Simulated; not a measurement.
# Si2H3S at 2 levels of theory: results, times and hardware

Si2H3S (SMILES [SiH]#S[SiH2+]) has 6 atoms, and is taken here with a charge of +1 and with spin multiplicity 1. A run at the r²SCAN-D4/def2-SVP level (69 basis functions) finished in 2.6 s, on 1 thread of an Intel Xeon at 2.5 GHz (Skylake/Cascade Lake). Every run below took under ten seconds.

Neighbour distances: Si–S 2.03 to 2.42 Å, Si–H 1.45 to 1.48 Å. Single points, run with an electronic-structure code. Each one ran with 1 thread of an Intel Xeon at 2.5 GHz (Skylake/Cascade Lake).

| Method | Basis | Energy (hartree) | Wall time | Notes |
| --- | --- | --- | --- | --- |
| r²SCAN-D4 | def2-SVP (69 functions) | −978.25770 | 2.6 s | no search from other starts |
| HF | STO-3G (30 functions) | −965.90272 | 0.37 s |  |

No ratio is drawn from the two times, since the runs differ in settings.

The r²SCAN-D4/def2-SVP run was launched with `dft run input.yaml --threads 1 --pin off --max-ram 2610MiB --events-out events.jsonl --progress --plain --runs-dir runs`.

Each time is the wall time of a single run on a shared host, where other jobs can slow it. The times of the program are those of a development build of December 2026. Unless noted, its times include a search for a lower state from other starts. Results belong to these settings; their convergence is not shown here.
